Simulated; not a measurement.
# Timings for CH3AlBrFSi: r²SCAN and PBE0

CH3AlBrFSi (SMILES [F][Al]([Br])[CH]=[SiH2]) has 8 atoms, and is taken here as neutral and with spin multiplicity 3, which need not be its ground state. A run at the PBE0/def2-TZVPD level (247 basis functions) took 13 s, on 2 threads of an Intel Xeon 6975P-C (Granite Rapids). Every run below took under a minute.

Neighbour distances include: Al–Br 2.25 Å, Al–F 1.66 Å, Si–C 1.71 Å, Al–C 1.89 Å. Single point, computed with an electronic-structure code. Settings: def2-TZVPD (247 functions); unrestricted. PBE0 took 13 s on 2 threads of an Intel Xeon 6975P-C (Granite Rapids). Result: energy −3245.24097 hartree.

Another geometry was used too. Neighbour distances include: Al–Br 2.26 Å, Al–F 1.66 Å, Si–C 1.77 Å, Al–C 1.93 Å. Single point, run with an electronic-structure code. Settings: def2-SVP (111 functions); unrestricted; no search from other starts. r²SCAN-D4 took 2.6 s on 2 threads of an Intel Xeon 6975P-C (Granite Rapids). Result: energy −3245.13787 hartree.

The PBE0/def2-TZVPD run was launched with `dft run input.yaml --threads 2 --pin off --max-ram 4350MiB --events-out events.jsonl --progress --plain --runs-dir runs`.

Times are wall-clock times, each measured once on a shared host, where other jobs can slow it. The program was a development build of December 2026, and later builds may differ in speed. Unless noted, its times include a search for a lower state from other starts. The results hold for the settings shown, and need not be converged.
